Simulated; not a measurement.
# How long does HSE06 take for LaSi31?

The system is a supercell of composition LaSi31. A run at the HSE06 level (32 atoms, 1×1×1 shifted k mesh) finished in 31 s, on 8 threads of an Intel Xeon 6975P-C (Granite Rapids), building on an earlier run. Every run below took under a minute.

Cell: 32 atoms, edges of 9.474 Å, angles of 109.5°, 20.46 Å³ per atom. Single points with forces, computed with an electronic-structure code. Settings: a 1×1×1 shifted k mesh; spin-polarised; total moment held. Each one ran with 8 threads of an Intel Xeon 6975P-C (Granite Rapids).

| Method | Basis | Gap (eV) | Largest force (eV/Å) | Net moment (μB) | Wall time | Notes |
| --- | --- | --- | --- | --- | --- | --- |
| PBE | PAW (an earlier set), 550 eV | 0.28 | 0.019 | 1.00 | 5.8 s |  |
| r²SCAN | PAW (an earlier set), 500 eV | 0.50 | 0.185 | 1.00 | 8.8 s |  |
| HSE06 | PAW (an earlier set), 420 eV | – | 0.162 | – | 31 s | started from an earlier run; also populations, field gradients and analysis of states |

No ratio to PBE is drawn for r²SCAN or HSE06, since the runs differ in settings. At one k point in this cell, the results of HSE06 may be off.

The HSE06 run was launched with `dft run input.yaml --threads 8 --pin off --max-ram 18841MiB --backend cpu --events-out ev --progress --plain --runs-dir out`.

Each time is the wall time of a single run on a host shared with other jobs, which makes it rough. The program was a development build of December 2026, and later builds may differ in speed. With spin, its times can include a search for a lower state. Gaps lie between the cell's highest filled and lowest empty level on the k mesh. The 1×1×1 mesh is coarse, and a denser one would cost more. Results belong to these settings; their convergence is not shown here.
